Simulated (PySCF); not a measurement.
# C9H13F: results and run times by method

C9H13F (SMILES CC1=C(CF)C2CCC1C2) has 23 atoms, and is taken here as neutral and with spin multiplicity 1. An NMR calculation at the PBE0/pcSseg-1 level (235 basis functions) needed 55 s in PySCF, on 1 thread of an AMD EPYC 7B13 (Zen 3). Every run below took under a minute.

Neighbour distances: C–F 1.38 Å, C–C 1.34 to 1.55 Å, C–H 1.09 to 1.10 Å. NMR calculations, run with PySCF 2.14.0 (with in-house routines). Settings: pcSseg-1 (235 functions); density fitting. Each one ran with 1 thread of an AMD EPYC 7B13 (Zen 3).

| Method | Mean C shielding (ppm) | Mean H shielding (ppm) | HOMO–LUMO gap (eV) | Wall time | Notes |
| --- | --- | --- | --- | --- | --- |
| PBE0 | 119.2 | 29.40 | 6.83 | 55 s | also field gradients |
| mPW1PW91 | 118.3 | 29.38 | 6.85 | 52 s | continuum solvent, water |

No cost ratio is given, since the runs differ in settings.

Each time is the wall time of a single run on a shared host, where other jobs can slow it. The results hold for the settings shown, and need not be converged.
